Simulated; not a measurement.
# How long does PBE0 take for C7H13CuO2S?

C7H13CuO2S has 24 atoms, and is taken here as neutral and with spin multiplicity 3, which need not be its ground state. A run at the PBE0-D4/def2-TZVP level (439 basis functions) needed 7.5 s, on one NVIDIA H100 GPU and 2 threads of an AMD EPYC 7R13 (Zen 3). Every run below took under a minute.

Neighbour distances include: Cu–S 2.15 Å, Cu–O 1.96 Å, C–S 1.83 Å, C–O 1.28 Å. Single points, run with an electronic-structure code. Settings: def2-TZVP (439 functions); unrestricted; no search from other starts; density fitting. Each one ran with one NVIDIA H100 GPU and 2 threads of an AMD EPYC 7R13 (Zen 3).

| Method | Energy (hartree) | Wall time | Notes |
| --- | --- | --- | --- |
| PBE-D4 | −2462.96323 | 7.5 s | started from an earlier run |
| r²SCAN-D4 | −2463.61160 | 10 s | started from an earlier run |
| PBE0-D4 | −2463.00496 | 7.5 s |  |

No ratio to PBE-D4 is drawn for r²SCAN-D4 or PBE0-D4, because of different settings or a start from an earlier run.

The PBE0-D4 run was launched with `dft run in.yaml --threads 2 --pin off --events-out ev --progress --plain --max-ram 32768MiB --backend cuda --devices 0, --max-vram 18GiB`.

Times are wall-clock times, each measured once on a host shared with other jobs, which makes it rough. Other jobs may have used the GPU too. The times of the program are those of a development build of December 2026. The results hold for the settings shown, and need not be converged.
